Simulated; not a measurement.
SiNH6O: results and run times by method

SiNH6O has 9 atoms, and is taken here as neutral and with spin multiplicity 2. A run at the CCSD(T)/def2-TZVPP level (188 basis functions) needed 3.9 min, on 4 threads of an AMD EPYC. Every run below took under five minutes.

Neighbour distances: Si–O 1.65 Å, Si–H 1.49 Å, N–H 1.01 Å. No bond of normal length joins NH3 and SiH3O, which come within 1.88 Å. Single points, computed with an electronic-structure code. Settings: unrestricted. Hardware for each run: 4 threads of an AMD EPYC.

Method     Basis                       Energy (hartree)  Correlation energy (hartree)  Wall time  Notes
BLYP-D4    def2-TZVPP (188 functions)  −423.07682        –                             12 s
PBE-D4     def2-TZVPP (188 functions)  −422.79941        –                             13 s
B97M-V     def2-TZVPP (188 functions)  −422.99083        –                             23 s
r²SCAN-D4  def2-TZVPP (188 functions)  −423.00506        –                             20 s
HF         STO-3G (25 functions)       −416.60336        –                             1.1 s
B3LYP-D4   def2-TZVPP (188 functions)  −423.13634        –                             19 s
PBE0-D4    def2-TZVPP (188 functions)  −422.82504        –                             20 s
ωB97M-V    def2-TZVPP (188 functions)  −423.00836        –                             54 s
PBE-QIDH   def2-TZVPP (188 functions)  −422.71092        –                             24 s       7 frozen orbitals
MP2        def2-QZVPP (364 functions)  −422.39572        −0.60404                      69 s       7 frozen orbitals
RPA@PBE    def2-TZVPP (188 functions)  −422.72217        −1.02274                      24 s       7 frozen orbitals
CCSD(T)    def2-TZVPP (188 functions)  −422.40428        −0.62853                      3.9 min    7 frozen orbitals

No ratio to PBE-D4/def2-TZVPP is drawn for the higher levels, because of different settings or searches for a lower state.

The CCSD(T)/def2-TZVPP run was launched with:
    dft run in.yaml --threads 4 --pin off --events-out ev --progress --plain --max-ram 9574MiB

Times are wall-clock times, each measured once on a shared host, where other jobs can slow it. The program was a development build of December 2026, and later builds may differ in speed. Unless noted, its times include a search for a lower state from other starts. Results belong to these settings; their convergence is not shown here.
